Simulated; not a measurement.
# Timings for CH2Br2: HF and r²SCAN

CH2Br2 (SMILES Br.[CH]Br) has 5 atoms, and is taken here as neutral and with spin multiplicity 1. A run at the r²SCAN-D4/def2-SVP level (88 basis functions) took 0.68 s, on 2 threads of an Intel Xeon Platinum 8559C (Emerald Rapids).

Neighbour distances: C–Br 1.81 Å, Br–H 1.40 Å, C–H 1.10 Å. No bond of normal length joins CHBr and HBr, which come within 3.31 Å. Single points, computed with an electronic-structure code. Each run used 2 threads of an Intel Xeon Platinum 8559C (Emerald Rapids).

| Method | Basis | Energy (hartree) | Wall time | Notes |
| --- | --- | --- | --- | --- |
| r²SCAN-D4 | def2-SVP (88 functions) | −5186.77375 | 0.68 s | no search from other starts |
| HF | STO-3G (43 functions) | −5127.71883 | 0.14 s |  |

No ratio is drawn from the two times, since the runs differ in settings.

The r²SCAN-D4/def2-SVP run was launched with `dft run input.yaml --threads 2 --pin off --max-ram 4350MiB --events-out events.jsonl --progress --plain --runs-dir runs`.

Times are wall-clock times, each measured once on a shared host, where other jobs can slow it. The program was a development build of December 2026, and later builds may differ in speed. Unless noted, its times include a search for a lower state from other starts. Results belong to these settings; their convergence is not shown here.
